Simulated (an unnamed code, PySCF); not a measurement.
# How long does CCSD(T) take for C4H6O2?

C4H6O2 (SMILES CC1OCC1=O) has 12 atoms, and is taken here as neutral and with spin multiplicity 1. A run at the CCSD(T)/def2-SVP level (114 basis functions) needed 26 s in the unnamed code, on 2 threads of an Intel Xeon at 2.5 GHz (Skylake/Cascade Lake).

Neighbour distances: C–O 1.20 to 1.45 Å, C–C 1.51 to 1.53 Å, C–H 1.10 to 1.11 Å. Single points, run with the unnamed code. Each run used 2 threads of an Intel Xeon at 2.5 GHz (Skylake/Cascade Lake).

| Method | Basis | Energy (hartree) | Correlation energy (hartree) | Wall time | Notes |
| --- | --- | --- | --- | --- | --- |
| MP2 | def2-TZVPP (270 functions) | −305.88269 | −1.11544 | 18 s | 6 frozen orbitals |
| CCSD(T) | def2-SVP (114 functions) | −305.38556 | −0.97437 | 26 s | 6 frozen orbitals |

No cost ratio is given, since the runs differ in settings.

Another geometry was used too. Neighbour distances: C–O 1.19 to 1.44 Å, C–C 1.51 to 1.52 Å, C–H 1.09 to 1.10 Å. Single points, run with PySCF 2.14.0 (with in-house routines). Settings: density fitting. Each run used 1 thread of an Arm Neoverse V1.

| Method | Basis | Energy (hartree) | HOMO–LUMO gap (eV) | Dipole (D) | Notes |
| --- | --- | --- | --- | --- | --- |
| revPBE | 6-311G** (144 functions) | −306.43265 | 3.97 | 1.01 | continuum solvent, cyclohexane |
| B3LYP | def2-SVP (114 functions) | −306.21480 | 6.17 | 1.05 | continuum solvent, chloroform |

Neighbour distances: C–O 1.19 to 1.44 Å, C–C 1.51 to 1.52 Å, C–H 1.09 to 1.10 Å. Single point, run with the unnamed code. Settings: def2-SVP (114 functions); no search from other starts. r²SCAN-D4 took 3.3 s on 2 threads of an Intel Xeon at 2.5 GHz (Skylake/Cascade Lake). Result: energy −306.03860 hartree, HOMO–LUMO gap 4.45 eV.

The CCSD(T)/def2-SVP run was launched with `dft run input.yaml --threads 2 --pin off --max-ram 5220MiB --events-out events.jsonl --progress --plain --runs-dir runs`.

Times are wall-clock times, each measured once on a host shared with other jobs, which makes it rough. The times of the unnamed code are those of a development build of December 2026. Unless noted, its times include a search for a lower state from other starts. The results hold for the settings shown, and need not be converged.
